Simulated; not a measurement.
# What HF and r²SCAN cost for C4H5ClOSi

C4H5ClOSi (SMILES O[SiH]1C=CC=C1Cl) has 12 atoms, and is taken here as neutral and with spin multiplicity 1. A run at the r²SCAN-D4/def2-SVP level (131 basis functions) needed 1.5 s, on 2 threads of an Intel Xeon 6975P-C (Granite Rapids).

Neighbour distances include: C–Cl 1.72 Å, Si–O 1.62 Å, Si–C 1.89 to 1.91 Å, C–C 1.34 to 1.46 Å. Single points, computed with an electronic-structure code. Each one ran with 2 threads of an Intel Xeon 6975P-C (Granite Rapids).

| Method | Basis | Energy (hartree) | HOMO–LUMO gap (eV) | Wall time | Notes |
| --- | --- | --- | --- | --- | --- |
| r²SCAN-D4 | def2-SVP (131 functions) | −979.76233 | 2.98 | 1.5 s | no search from other starts |
| HF | STO-3G (48 functions) | −966.52051 | – | 0.20 s |  |

No cost ratio is given, since the runs differ in settings.

The r²SCAN-D4/def2-SVP run was launched with `dft run input.yaml --threads 2 --pin off --max-ram 5220MiB --events-out events.jsonl --progress --plain --runs-dir runs`.

Each time is the wall time of a single run on a shared host, where other jobs can slow it. The program was a development build of December 2026, and later builds may differ in speed. Unless noted, its times include a search for a lower state from other starts. Results belong to these settings; their convergence is not shown here.
